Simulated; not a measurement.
# The cost of calculations on GaSiN2H5ClF

GaSiN2H5ClF (SMILES N[SiH](N)[Ga]([F])[Cl]) has 11 atoms, and is taken here as neutral and with spin multiplicity 1. A run at the CCSD(T)/def2-TZVPP level (295 basis functions) needed 16 s, on one NVIDIA H100 GPU and 2 threads of an AMD EPYC 7R13 (Zen 3). Every run below took under a minute.

Neighbour distances include: Ga–Cl 2.16 Å, Ga–Si 2.42 Å, Ga–F 1.76 Å, Si–N 1.70 to 1.71 Å. Single points, computed with an electronic-structure code. Each one ran with one NVIDIA H100 GPU and 2 threads of an AMD EPYC 7R13 (Zen 3).

| Method | Basis | Energy (hartree) | Correlation energy (hartree) | HOMO–LUMO gap (eV) | Dipole (D) | Wall time | Notes |
| --- | --- | --- | --- | --- | --- | --- | --- |
| LDA | def2-TZVPP (295 functions) | −2879.98784 | – | 3.76 | – | 4.7 s |  |
| revPBE-D4 | def2-TZVPP (295 functions) | −2886.87034 | – | 3.90 | – | 3.2 s |  |
| B97M-V | def2-TZVPP (295 functions) | −2886.58688 | – | 4.21 | – | 4.2 s |  |
| r²SCAN-D4 | def2-TZVPP (295 functions) | −2887.04133 | – | 4.26 | 4.68 | 5.5 s | also forces |
| HSE06-D4 | def2-TZVPP (295 functions) | −2886.43969 | – | 5.03 | – | 7.5 s |  |
| PBE0-D4 | def2-TZVPP (295 functions) | −2886.46448 | – | 5.79 | – | 5.5 s |  |
| r²SCANh-D4 | def2-TZVPP (295 functions) | −2887.01575 | – | 4.98 | – | 7.5 s |  |
| B2PLYP | def2-TZVPP (295 functions) | −2886.45371 | – | – | – | 9.0 s | 22 frozen orbitals |
| MP2 | def2-QZVPP (550 functions) | −2884.84573 | −1.53723 | – | – | 11 s | 22 frozen orbitals |
| RPA@PBE | def2-TZVPP (295 functions) | −2885.04190 | −1.90133 | – | – | 6.0 s | 22 frozen orbitals |
| CCSD(T) | def2-TZVPP (295 functions) | −2884.52247 | −1.28665 | – | – | 16 s | 22 frozen orbitals |

No ratio to LDA/def2-TZVPP is drawn for the higher levels, because of different settings or a GPU on a shared host.

The CCSD(T)/def2-TZVPP run was launched with `dft run in.yaml --threads 2 --pin off --events-out ev --progress --plain --max-ram 32768MiB --backend cuda --devices 0, --max-vram 18GiB`.

Each time is the wall time of a single run on a host shared with other jobs, which makes it rough. Other jobs may have used the GPU too. The program was a development build of December 2026, and later builds may differ in speed. Unless noted, its times include a search for a lower state from other starts. The results hold for the settings shown, and need not be converged.
